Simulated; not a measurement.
CuSe2 at 8 levels of theory: results, times and hardware

CuSe2 has 3 atoms, and is taken here with a charge of +1 and with spin multiplicity 3, which need not be its ground state. A run at the RPA@PBE/def2-TZVP level (141 basis functions) took 4.6 s, on 4 threads of an Arm Neoverse V1, building on an earlier run. Every run below took under ten seconds.

Neighbour distances: Se–Se 2.26 Å, Cu–Se 2.36 Å. Single points, run with an electronic-structure code. Settings: unrestricted; no search from other starts. Hardware for each run: 4 threads of an Arm Neoverse V1.

Method     Basis                      Energy (hartree)  Correlation energy (hartree)  Wall time  Notes
PBE-D4     def2-TZVP (141 functions)  −6442.43854       –                             3.1 s      started from an earlier run
r²SCAN-D4  def2-TZVP (141 functions)  −6443.35591       –                             8.0 s      started from an earlier run
HF         STO-3G (54 functions)      −6367.48902       –                             1.8 s
B3LYP-D4   def2-TZVP (141 functions)  −6443.50753       –                             4.9 s      started from an earlier run
HSE06-D4   def2-TZVP (141 functions)  −6442.58416       –                             5.5 s      started from an earlier run
PBE0-D4    def2-TZVP (141 functions)  −6442.58003       –                             5.5 s      started from an earlier run
PBE-QIDH   def2-TZVP (141 functions)  −6441.65306       –                             9.5 s      27 frozen orbitals; started from an earlier run
RPA@PBE    def2-TZVP (141 functions)  −6439.58706       −1.26454                      4.6 s      27 frozen orbitals; started from an earlier run

No ratio to PBE-D4/def2-TZVP is drawn for the higher levels, because of a start from an earlier run. ⟨S²⟩ of the unrestricted determinant reaches 3.08, against 2.00 for a pure spin state.

The RPA@PBE/def2-TZVP run was launched with:
    dft run in.yaml --threads 4 --pin off --events-out ev --progress --plain --max-ram 3916MiB

Each time is the wall time of a single run on a shared host, where other jobs can slow it. The times of the program are those of a development build of December 2026. Results belong to these settings; their convergence is not shown here.
